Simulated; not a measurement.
# What PBEsol and HSE06 cost for Zn32AsSe31

The system is a supercell of composition Zn32AsSe31. A run at the HSE06 level (64 atoms, 1×1×1 shifted k mesh) took 2.4 min, on one NVIDIA GB300 GPU and 8 threads of an Arm Neoverse V2. Every run below took under five minutes.

Cell: 64 atoms, edges of 11.267 Å, angles of 90°, 22.35 Å³ per atom. Single point with forces, populations and analysis of states, computed with an electronic-structure code. Settings: plane waves to 420 eV with PAW; a 1×1×1 shifted k mesh; spin-polarised; symmetry off. HSE06 took 2.4 min on one NVIDIA GB300 GPU and 8 threads of an Arm Neoverse V2. Result: largest force 0.446 eV/Å.

At one k point in this cell, the results of HSE06 may be off.

Starting cell: 64 atoms, edges of 11.267 Å, angles of 90°, 22.35 Å³ per atom. Its atoms' positions may differ from those above. Relaxation of the atoms, computed with an electronic-structure code. Further output: populations. Settings: plane waves to 420 eV with PAW; a 1×1×1 shifted k mesh; spin-polarised; symmetry off. PBEsol took 14 s on one NVIDIA GB300 GPU and 8 threads of an Arm Neoverse V2. Result: gap 0.07 eV, net moment 1.00 μB.

The HSE06 run was launched with `dft run in.yaml --threads 8 --pin off --max-ram 118750MiB --runs-dir r --events-out ev --progress --plain --backend cuda --devices 0,`.

Times are wall-clock times, each measured once on a host shared with other jobs, which makes it rough. Other jobs may have used the GPU too. The program was a development build of December 2026, and later builds may differ in speed. With spin, its times can include a search for a lower state. Gaps lie between the cell's highest filled and lowest empty level on the k mesh. The results hold for the settings shown, and need not be converged.
